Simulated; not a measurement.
GeSiNH2F: results and run times by method

GeSiNH2F (SMILES F[SiH]1[NH+]=[Ge-]1) has 6 atoms, and is taken here as neutral and with spin multiplicity 1. A run at the CCSD(T)/def2-TZVP level (159 basis functions) needed 36 s, on 2 threads of an Arm Neoverse V2. Every run below took under a minute.

Neighbour distances include: Ge–Si 2.39 Å, Ge–N 1.87 Å, Si–F 1.64 Å, Si–N 1.74 Å. Single points, computed with an electronic-structure code. Hardware for each run: 2 threads of an Arm Neoverse V2.

Method   Basis                       Energy (hartree)  Correlation energy (hartree)  HOMO–LUMO gap (eV)  Dipole (D)  Wall time  Notes
PBE0     def2-TZVPD (192 functions)  −2521.89675       –                             3.98                2.16        4.8 s      also forces
CCSD(T)  def2-TZVP (159 functions)   −2520.32984       −0.84118                      –                   –           36 s       16 frozen orbitals

No cost ratio is given, since the runs differ in settings.

Another geometry was used too. Neighbour distances include: Ge–Si 2.35 Å, Ge–N 1.78 Å, Si–F 1.64 Å, Si–N 1.77 Å. Single point, computed with an electronic-structure code. Settings: def2-SVP (88 functions); no search from other starts. r²SCAN-D4 took 1.3 s on 2 threads of an Arm Neoverse V2. Result: energy −2521.76472 hartree.

The CCSD(T)/def2-TZVP run was launched with:
    dft run input.yaml --threads 2 --pin off --max-ram 4350MiB --events-out events.jsonl --progress --plain --runs-dir runs

Times are wall-clock times, each measured once on a shared host, where other jobs can slow it. The times of the program are those of a development build of December 2026. Unless noted, its times include a search for a lower state from other starts. The results hold for the settings shown, and need not be converged.
